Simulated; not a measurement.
# CdCAs2 at 4 levels of theory: results, times and hardware

The system is a crystal of composition CdCAs2. A run at the HSE06 level (4 atoms, 4×4×4 k mesh) needed 21 s, on 4 threads of an AMD EPYC 7R43 (Zen 3). Every run below took under five minutes.

Cell: 4 atoms, space group R3m, edges of 9.448 Å, angles of 18.5°, 18.54 Å³ per atom. Single points, run with an electronic-structure code. Settings: no spin polarisation.

| Method | Basis | k mesh | Gap (eV) | Pressure (GPa) | Largest force (eV/Å) | Wall time | Hardware | Notes |
| --- | --- | --- | --- | --- | --- | --- | --- | --- |
| PBE | PAW, 420 eV | 8×8×8 | none | – | – | 9.3 s | 4 threads, Arm Neoverse V1 | also bands on a path, fields on a grid and Wannier functions |
| r²SCAN | PAW, 500 eV | 6×6×6 | none | 0.3 | 0.049 | 4.0 s | 4 threads, AMD EPYC 7R43 (Zen 3) | also forces and stress |
| HSE06 | PAW, 420 eV | 4×4×4 | none | −1.4 | 0.341 | 21 s | 4 threads, AMD EPYC 7R43 (Zen 3) | also forces and stress |

No ratio to PBE is drawn for r²SCAN or HSE06, since the runs differ in hardware and settings.

Starting cell: 4 atoms, space group R3m, edges of 9.135 Å, angles of 19°, 17.74 Å³ per atom. Relaxation of cell and atoms, computed with an electronic-structure code. Settings: plane waves to 500 eV with PAW; an 8×8×8 k mesh; no spin polarisation. r²SCAN+rVV10 took 1.8 min on 2 threads of an Arm Neoverse V2. Result: relaxed volume 18.06 Å³/atom, no gap.

The HSE06 run was launched with `dft run input.yaml --threads 4 --pin off --max-ram 3686MiB --backend cpu --events-out ev --progress --plain --runs-dir out`.

Each time is the wall time of a single run on a host shared with other jobs, which makes it rough. The times of the program are those of a development build of December 2026. The 4×4×4 mesh is coarse, and a denser one would cost more. Results belong to these settings; their convergence is not shown here.
